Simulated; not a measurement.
# The cost of calculations on SiNH4O2Cl

SiNH4O2Cl (SMILES [NH3+][Si-](=O)(O)Cl) has 9 atoms, and is taken here as neutral and with spin multiplicity 1. A run at the CCSD(T)/def2-SVP level (98 basis functions) needed 6.6 s, on 2 threads of an Arm Neoverse V1.

Neighbour distances include: Si–Cl 2.08 Å, Si–O 1.53 to 1.66 Å, Si–N 1.95 Å, O–H 0.96 Å. Single points, run with an electronic-structure code. Each one ran with 2 threads of an Arm Neoverse V1.

| Method | Basis | Energy (hartree) | Correlation energy (hartree) | HOMO–LUMO gap (eV) | Dipole (D) | Wall time | Notes |
| --- | --- | --- | --- | --- | --- | --- | --- |
| PBE0 | def2-TZVPD (242 functions) | −957.08539 | – | 6.45 | 6.28 | 9.0 s | also forces |
| MP2 | def2-TZVPP (233 functions) | −956.22840 | −1.01191 | – | – | 5.4 s | 13 frozen orbitals |
| CCSD(T) | def2-SVP (98 functions) | −955.50708 | −0.83003 | – | – | 6.6 s | 13 frozen orbitals |

No ratio to PBE0/def2-TZVPD is drawn for MP2/def2-TZVPP or CCSD(T)/def2-SVP, since the runs differ in settings.

Another geometry was used too. Neighbour distances include: Si–Cl 2.03 Å, Si–O 1.51 to 1.64 Å, Si–N 1.97 Å, O–H 0.95 Å. Single point, computed with an electronic-structure code. Settings: def2-SVP (98 functions); no search from other starts. r²SCAN-D4 took 1.9 s on 2 threads of an Arm Neoverse V1. Result: energy −956.88934 hartree.

The CCSD(T)/def2-SVP run was launched with `dft run input.yaml --threads 2 --pin off --max-ram 4350MiB --events-out events.jsonl --progress --plain --runs-dir runs`.

Times are wall-clock times, each measured once on a host shared with other jobs, which makes it rough. The times of the program are those of a development build of December 2026. Unless noted, its times include a search for a lower state from other starts. Results belong to these settings; their convergence is not shown here.
